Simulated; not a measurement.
# What ωB97X-V and ωB97M-V cost for C3H5FO2

C3H5FO2 has 11 atoms, and is taken here with a charge of +1 and with spin multiplicity 2. A run at the ωB97M-V/aug-pcseg-2 level (391 basis functions) took 98 s, on 4 threads of an Arm Neoverse V1. Every run below took under five minutes.

Neighbour distances include: C–F 1.35 Å, C–O 1.35 to 1.39 Å, C–C 1.33 Å, O–H 0.97 Å. Single points with forces, run with an electronic-structure code. Hardware for each run: 4 threads of an Arm Neoverse V1.
- ωB97M-V (aug-pcseg-2, 391 functions; unrestricted): 98 s; energy −367.27698 hartree
- ωB97X-V (cc-pVTZ-DK, 250 functions; restricted open-shell): 16 s; energy −367.50775 hartree

No ratio is drawn from the two times, since the runs differ in settings.

The ωB97M-V/aug-pcseg-2 run was launched with `dft run in.yaml --threads 4 --pin off --events-out ev --progress --plain --max-ram 10444MiB`.

Each time is the wall time of a single run on a host shared with other jobs, which makes it rough. The times of the program are those of a development build of December 2026. Unless noted, its times include a search for a lower state from other starts. Results belong to these settings; their convergence is not shown here.
